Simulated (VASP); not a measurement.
How long does r²SCAN take for CrHO2?

The system is a crystal of composition CrHO2. A run at the r²SCAN level (8 atoms, 4×4×6 shifted k mesh) took 3.6 min in VASP, with 1 MPI rank on an Intel Xeon Platinum 8488C (Sapphire Rapids).

Cell: 8 atoms, space group Pmn2_1, edges of 2.995, 4.298 and 4.862 Å, angles of 90°, 7.82 Å³ per atom. Single point with forces and stress, run with VASP 6.6.1. Settings: plane waves to 600 eV with PAW (Cr_pv, H, O); a 7×5×4 k mesh; no spin polarisation. PBE+U (U = 3.7 eV on Cr) took 96 s with 1 MPI rank on an Intel Xeon Platinum 8488C (Sapphire Rapids). Result: no gap, pressure −2.3 GPa, largest force 1.682 eV/Å.

The forces show that the atoms are well away from equilibrium.

Another cell: 8 atoms, space group Pmn2_1, edges of 4.798, 4.239 and 2.918 Å, angles of 90°, 7.42 Å³ per atom. Single point with forces, stress and populations, run with VASP 6.6.1. Settings: plane waves to 660 eV with PAW (Cr_pv, H, O); a 4×4×6 shifted k mesh; spin-polarised. r²SCAN took 3.6 min with 1 MPI rank on an Intel Xeon Platinum 8488C (Sapphire Rapids). Result: gap 1.55 eV, pressure 10.1 GPa, largest force 2.052 eV/Å, net moment 6.00 μB.

The forces show that the atoms are well away from equilibrium. The time of r²SCAN includes a first step with PBE, which took 65 s.

Each step of the r²SCAN run was launched with:
    mpirun -np 1 vasp_std > vasp.out

Times are wall-clock times, each measured once on a host shared with other jobs, which makes it rough. Gaps are read on the k mesh, which can miss the band edges. Results belong to these settings; their convergence is not shown here.
